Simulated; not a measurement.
# Lu3Ga5: results and run times by method

The system is a periodic cell of composition Lu3Ga5. A relaxation of cell and atoms at the r²SCAN level (32 atoms, 4×4×6 k mesh) took 7.7 min, on 8 threads of an Intel Xeon 6975P-C (Granite Rapids).

Starting cell: 32 atoms, space group Pnma, edges of 11.147, 9.434 and 5.963 Å, angles of 90°, 19.60 Å³ per atom. Relaxations of cell and atoms, computed with an electronic-structure code. Settings: a 4×4×6 k mesh; no spin polarisation.
- PBE (plane waves to 420 eV with PAW): 33 min on 4 threads of an Arm Neoverse V2; relaxed volume 20.09 Å³/atom, no gap
- r²SCAN (plane waves to 500 eV with PAW): 7.7 min on 8 threads of an Intel Xeon 6975P-C (Granite Rapids); relaxed volume 19.59 Å³/atom, no gap

No ratio is drawn from the two times, since the runs differ in hardware and settings.

The r²SCAN run was launched with `dft run input.yaml --threads 8 --pin off --max-ram 20480MiB --backend cpu --events-out ev --progress --plain --runs-dir out`.

Times are wall-clock times, each measured once on a shared host, where other jobs can slow it. The times of the program are those of a development build of December 2026. Results belong to these settings; their convergence is not shown here.
